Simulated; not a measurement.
# What PBE and CCSD(T) cost for AgI

AgI has 2 atoms, and is taken here with a charge of +1 and with spin multiplicity 2. A run at the CCSD(T)/def2-TZVPP level (106 basis functions) finished in 15 s, on 4 threads of an Intel Xeon Platinum 8259CL (Cascade Lake). Every run below took under a minute.

Neighbour distances: Ag–I 2.57 Å. Single points, run with an electronic-structure code. Settings: unrestricted; core potential. Each one ran with 4 threads of an Intel Xeon Platinum 8259CL (Cascade Lake).

| Method | Basis | Energy (hartree) | Correlation energy (hartree) | Wall time | Notes |
| --- | --- | --- | --- | --- | --- |
| PBE-D4 | def2-TZVPP (106 functions) | −444.41603 | – | 3.4 s |  |
| r²SCAN-D4 | def2-TZVPP (106 functions) | −444.57947 | – | 6.5 s |  |
| B3LYP-D4 | def2-TZVPP (106 functions) | −444.56574 | – | 2.8 s |  |
| PBE0-D4 | def2-TZVPP (106 functions) | −444.42719 | – | 2.0 s |  |
| ωB97M-V | def2-TZVPP (106 functions) | −444.33856 | – | 6.0 s |  |
| B2PLYP | def2-TZVPP (106 functions) | −444.16517 | – | 3.3 s | 4 frozen orbitals |
| MP2 | def2-QZVPP (170 functions) | −443.91920 | −1.36057 | 12 s | 4 frozen orbitals |
| CCSD(T) | def2-TZVPP (106 functions) | −443.63856 | −1.08328 | 15 s | 4 frozen orbitals |

No ratio to PBE-D4/def2-TZVPP is drawn for the higher levels, because of different settings or searches for a lower state.

The CCSD(T)/def2-TZVPP run was launched with `dft run in.yaml --threads 4 --pin off --events-out ev --progress --plain --max-ram 10444MiB`.

Each time is the wall time of a single run on a shared host, where other jobs can slow it. The times of the program are those of a development build of December 2026. Unless noted, its times include a search for a lower state from other starts. The results hold for the settings shown, and need not be converged.
